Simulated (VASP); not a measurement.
# In2Sb2Cl2: results and run times by method

The system is a slab of composition In2Sb2Cl2. A run at the r²SCAN-D4 level (6 atoms, 6×6×1 k mesh) finished in 12 min in VASP, with 1 MPI rank on an Intel Xeon.

Cell: 6 atoms, edges of 4.691, 4.691 and 22.767 Å, angles of 90°, 90° and 120°. Single points with forces and stress, computed with VASP 6.6.1. Settings: a 6×6×1 k mesh; no spin polarisation. Each one ran with 1 MPI rank on an Intel Xeon.
- PBE (plane waves to 400 eV with PAW (Cl, In_d, Sb); also fields on a grid): 4.4 min; no gap, largest force 4.808 eV/Å
- r²SCAN-D4 (plane waves to 440 eV with PAW (Cl, In_d, Sb)): 12 min; gap 0.12 eV, largest force 4.643 eV/Å

No cost ratio is given, since the runs differ in settings. The forces show that the atoms are well away from equilibrium. The time of r²SCAN-D4 includes a first step with PBE, which took 4.1 min.

Each step of the r²SCAN-D4 run was launched with `mpirun -np 1 vasp_std > vasp.out`.

Each time is the wall time of a single run on a host shared with other jobs, which makes it rough. Gaps lie between the cell's highest filled and lowest empty level on the k mesh. Results belong to these settings; their convergence is not shown here.
